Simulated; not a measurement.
# The cost of calculations on CH6BFGeSi

CH6BFGeSi has 11 atoms, and is taken here with a charge of −1 and with spin multiplicity 2. A run at the ωB97X/def2-SVPD level (173 basis functions) needed 90 s, on 4 threads of an Arm Neoverse V1. Every run below took under five minutes.

Neighbour distances include: Ge–F 1.74 Å, Ge–C 2.36 Å, B–Ge 1.97 Å, B–Si 1.99 Å. Single points with forces, run with an electronic-structure code. Each one ran with 4 threads of an Arm Neoverse V1.
- BLYP (6-31G*, 104 functions; restricted open-shell; scalar-relativistic): 6.5 s; energy −2550.57628 hartree
- ωB97X (def2-SVPD, 173 functions; unrestricted): 90 s; energy −2532.41131 hartree

No ratio is drawn from the two times, since the runs differ in settings.

The ωB97X/def2-SVPD run was launched with `dft run in.yaml --threads 4 --pin off --events-out ev --progress --plain --max-ram 10444MiB`.

Times are wall-clock times, each measured once on a shared host, where other jobs can slow it. The times of the program are those of a development build of December 2026. Unless noted, its times include a search for a lower state from other starts. The results hold for the settings shown, and need not be converged.
